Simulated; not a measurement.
# Timings for C2H4GaNaO: HF and r²SCAN

C2H4GaNaO has 9 atoms, and is taken here as neutral and with spin multiplicity 1. A run at the r²SCAN-D4/def2-SVP level (109 basis functions) took 1.1 s, on 2 threads of an AMD EPYC 9R45 (Zen 5). Every run below took under ten seconds.

Neighbour distances include: Na–Ga 2.94 Å, Ga–O 1.86 Å, Ga–C 2.04 Å, Na–O 1.85 Å. Single points, run with an electronic-structure code. Hardware for each run: 2 threads of an AMD EPYC 9R45 (Zen 5).
- r²SCAN-D4 (def2-SVP, 109 functions; no search from other starts): 1.1 s; energy −2240.42452 hartree
- HF (STO-3G, 46 functions): 0.50 s; energy −2211.70923 hartree

No cost ratio is given, since the runs differ in settings.

The r²SCAN-D4/def2-SVP run was launched with `dft run input.yaml --threads 2 --pin off --max-ram 4350MiB --events-out events.jsonl --progress --plain --runs-dir runs`.

Times are wall-clock times, each measured once on a shared host, where other jobs can slow it. The times of the program are those of a development build of December 2026. Unless noted, its times include a search for a lower state from other starts. The results hold for the settings shown, and need not be converged.
